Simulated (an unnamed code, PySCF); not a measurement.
# The cost of calculations on AlH3S2

AlH3S2 (SMILES [SH][AlH][SH]) has 6 atoms, and is taken here as neutral and with spin multiplicity 1. A run at the CCSD(T)/def2-QZVPP level (300 basis functions) took 19 s in the unnamed code, on one NVIDIA H100 GPU and 2 threads of an AMD EPYC 7R13 (Zen 3).

Neighbour distances: Al–S 2.18 Å, S–H 1.34 Å, Al–H 1.58 Å. Single points, run with the unnamed code.

| Method | Basis | Energy (hartree) | Correlation energy (hartree) | HOMO–LUMO gap (eV) | Dipole (D) | Wall time | Hardware | Notes |
| --- | --- | --- | --- | --- | --- | --- | --- | --- |
| PBE-D4 | def2-TZVPP (168 functions) | −1040.25581 | – | 4.67 | 1.61 | 4.3 s | 2 threads, AMD EPYC 7R13 (Zen 3) | also forces |
| r²SCAN-D4 | def2-TZVPP (168 functions) | −1040.65634 | – | 5.25 | 1.72 | 6.0 s | 2 threads, AMD EPYC 7R13 (Zen 3) | also forces |
| PBE0-D4 | def2-TZVPP (168 functions) | −1040.34629 | – | 6.59 | – | 3.7 s | 2 threads, AMD EPYC 7R13 (Zen 3) |  |
| ωB97M-V | def2-TZVPP (168 functions) | −1040.67024 | – | 10.40 | 1.73 | 14 s | 2 threads, AMD EPYC 7R13 (Zen 3) | also forces |
| ωB97X-V | def2-TZVPP (168 functions) | −1040.57461 | – | 10.80 | – | 12 s | 2 threads, AMD EPYC 7R13 (Zen 3) |  |
| B2PLYP | def2-TZVPP (168 functions) | −1040.36392 | – | – | – | 8.0 s | 2 threads, AMD EPYC 7R13 (Zen 3) | 15 frozen orbitals |
| CCSD(T) | def2-TZVPP (168 functions) | −1039.35297 | −0.50019 | – | – | 40 s | 2 threads, AMD EPYC 7R13 (Zen 3) | 15 frozen orbitals |
| CCSD(T) | def2-QZVPP (300 functions) | −1039.41876 | −0.53660 | – | – | 19 s | 1 × NVIDIA H100 + 2 threads, AMD EPYC 7R13 (Zen 3) | 15 frozen orbitals |

No ratio to PBE-D4/def2-TZVPP is drawn for the higher levels, because of different hardware or settings or possibly different loads on the hosts. A busy host probably lengthened several of these runs.

Another geometry was used too. Neighbour distances: Al–S 2.21 Å, S–H 1.37 Å, Al–H 1.59 Å. Single point, run with PySCF 2.14.0. Settings: aug-pc-2 (219 functions); density fitting with def2-universal-jkfit; MP2 (15 frozen orbitals). Result: energy −1039.27680 hartree, correlation energy −0.42512 hartree.

The CCSD(T)/def2-QZVPP run was launched with `dft run in.yaml --threads 2 --pin off --events-out ev --progress --plain --max-ram 32768MiB --backend cuda --devices 0, --max-vram 18GiB`.

Times are wall-clock times, each measured once on a shared host, where other jobs can slow it. Other jobs may have used the GPU too. The unnamed code was a development build of December 2026, and later builds may differ in speed. Unless noted, its times include a search for a lower state from other starts. Results belong to these settings; their convergence is not shown here.
